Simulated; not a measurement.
# The cost of calculations on CH7GeN

CH7GeN has 10 atoms, and is taken here with a charge of −1 and with spin multiplicity 2. A run at the PBE0-D4/def2-TZVPD level (191 basis functions) finished in 11 s, on 4 threads of an Arm Neoverse V1, building on an earlier run.

Neighbour distances include: Ge–N 1.83 Å, C–N 1.44 Å, Ge–H 1.54 to 1.55 Å, N–H 1.02 Å. Single points, run with an electronic-structure code. Settings: def2-TZVPD (191 functions); unrestricted; no search from other starts; started from an earlier run. Each run used 4 threads of an Arm Neoverse V1.
- PBE-D4: 9.0 s; energy −2173.61321 hartree
- r²SCAN-D4: 11 s; energy −2173.98302 hartree
- PBE0-D4: 11 s; energy −2173.67639 hartree

No ratio to PBE-D4 is drawn for r²SCAN-D4 or PBE0-D4, because of a start from an earlier run. The highest filled level lies above zero in at least one run, where the extra charge is then held only by the finite basis.

The PBE0-D4 run was launched with `dft run in.yaml --threads 4 --pin off --events-out ev --progress --plain --max-ram 3916MiB`.

Each time is the wall time of a single run on a host shared with other jobs, which makes it rough. The times of the program are those of a development build of December 2026. The results hold for the settings shown, and need not be converged.
